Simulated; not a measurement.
# Timings for La2F6: PBE, MP2 and more

La2F6 has 8 atoms, and is taken here as neutral and with spin multiplicity 3, which need not be its ground state. A run at the MP2/def2-TZVP level (266 basis functions) finished in 32 s, on 4 threads of an Arm Neoverse N1, building on an earlier run. Every run below took under five minutes.

Neighbour distances: La–La 3.88 Å, La–F 2.14 to 2.35 Å. Single points, run with an electronic-structure code. Settings: def2-TZVP (266 functions); unrestricted; no search from other starts; core potential; started from an earlier run. Each run used 4 threads of an Arm Neoverse N1.

| Method | Energy (hartree) | Correlation energy (hartree) | Wall time | Notes |
| --- | --- | --- | --- | --- |
| PBE-D4 | −662.35041 | – | 35 s |  |
| r²SCAN-D4 | −662.65298 | – | 1.8 min |  |
| HF | −659.55286 | – | 37 s |  |
| CAM-B3LYP-D4 | −662.64533 | – | 94 s |  |
| PBE0-D4 | −662.26277 | – | 62 s |  |
| MP2 | −661.45100 | −1.89814 | 32 s | 6 frozen orbitals |

No ratio to PBE-D4 is drawn for the higher levels, because of a start from an earlier run.

The MP2 run was launched with `dft run in.yaml --threads 4 --pin off --events-out ev --progress --plain --max-ram 4787MiB`.

Each time is the wall time of a single run on a shared host, where other jobs can slow it. The times of the program are those of a development build of December 2026. The results hold for the settings shown, and need not be converged.
